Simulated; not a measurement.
# What PBE and r²SCAN cost for GdYIr2

The system is a crystal of composition GdYIr2. A relaxation of cell and atoms at the r²SCAN level (4 atoms, 12×12×12 k mesh) finished in 6.9 min, on 1 thread of an Arm Neoverse V1. Every run below took under ten minutes.

Starting cell: 4 atoms, space group Fm-3m, edges of 4.861 Å, angles of 60°, 20.31 Å³ per atom. Relaxations of cell and atoms, computed with an electronic-structure code. Further output: populations. Settings: a 12×12×12 k mesh; spin-polarised. Hardware for each run: 1 thread of an Arm Neoverse V1.

| Method | Basis | Relaxed volume (Å³/atom) | Gap (eV) | Net moment (μB) | Wall time |
| --- | --- | --- | --- | --- | --- |
| PBE | PAW, 420 eV | 20.48 | none | 6.86 | 2.9 min |
| r²SCAN | PAW, 500 eV | 20.26 | none | 6.73 | 6.9 min |

No cost ratio is given, since the runs differ in settings.

The r²SCAN run was launched with `dft run input.yaml --threads 1 --pin off --max-ram 2560MiB --backend cpu --events-out ev --progress --plain --runs-dir out`.

Each time is the wall time of a single run on a host shared with other jobs, which makes it rough. The times of the program are those of a development build of December 2026. With spin, its times can include a search for a lower state. Some runs may not have reached the lowest state. The results hold for the settings shown, and need not be converged.
